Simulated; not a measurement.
What r²SCAN and CCSD(T) cost for C2H9AlBN

C2H9AlBN has 14 atoms, and is taken here as neutral and with spin multiplicity 1. A run at the CCSD(T)/def2-SVP level (119 basis functions) finished in 5.1 s, on 2 threads of an Intel Xeon 6975P-C (Granite Rapids).

Neighbour distances include: Al–N 2.03 Å, Al–C 1.95 to 2.01 Å, C–N 1.51 Å, B–C 1.51 Å. Single points, run with an electronic-structure code. Each one ran with 2 threads of an Intel Xeon 6975P-C (Granite Rapids).

Method   Basis                       Energy (hartree)  Correlation energy (hartree)  Wall time  Notes
MP2      def2-TZVPP (292 functions)  −402.84087        −0.75854                      5.4 s      9 frozen orbitals
CCSD(T)  def2-SVP (119 functions)    −402.51969        −0.70074                      5.1 s      9 frozen orbitals

No ratio is drawn from the two times, since the runs differ in settings.

Another geometry was used too. Neighbour distances include: Al–N 2.02 Å, Al–C 1.99 to 2.02 Å, C–N 1.53 Å, B–C 1.52 Å. Single point, computed with an electronic-structure code. Settings: def2-SVP (119 functions); no search from other starts. r²SCAN-D4 took 1.1 s on 2 threads of an Intel Xeon 6975P-C (Granite Rapids). Result: energy −403.31530 hartree, HOMO–LUMO gap 4.80 eV.

The CCSD(T)/def2-SVP run was launched with:
    dft run input.yaml --threads 2 --pin off --max-ram 5220MiB --events-out events.jsonl --progress --plain --runs-dir runs

Times are wall-clock times, each measured once on a host shared with other jobs, which makes it rough. The program was a development build of December 2026, and later builds may differ in speed. Unless noted, its times include a search for a lower state from other starts. The results hold for the settings shown, and need not be converged.
